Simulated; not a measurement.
How long does r²SCAN take for GeSiNH6Cl?

GeSiNH6Cl has 10 atoms, and is taken here as neutral and with spin multiplicity 1. A run at the r²SCAN-D4/def2-SVP level (112 basis functions) finished in 1.0 s, on 2 threads of an Intel Xeon 6975P-C (Granite Rapids). Every run below took under ten seconds.

Neighbour distances include: Ge–Cl 2.18 Å, Ge–N 2.39 Å, Si–N 1.77 Å, Ge–H 1.68 Å. Single points, run with an electronic-structure code. Each run used 2 threads of an Intel Xeon 6975P-C (Granite Rapids).

Method     Basis                     Energy (hartree)  HOMO–LUMO gap (eV)  Wall time  Notes
r²SCAN-D4  def2-SVP (112 functions)  −2884.46972       3.87                1.0 s      no search from other starts
HF         STO-3G (47 functions)     −2849.20941       –                   0.18 s

No cost ratio is given, since the runs differ in settings.

The r²SCAN-D4/def2-SVP run was launched with:
    dft run input.yaml --threads 2 --pin off --max-ram 4350MiB --events-out events.jsonl --progress --plain --runs-dir runs

Each time is the wall time of a single run on a shared host, where other jobs can slow it. The times of the program are those of a development build of December 2026. Unless noted, its times include a search for a lower state from other starts. Results belong to these settings; their convergence is not shown here.
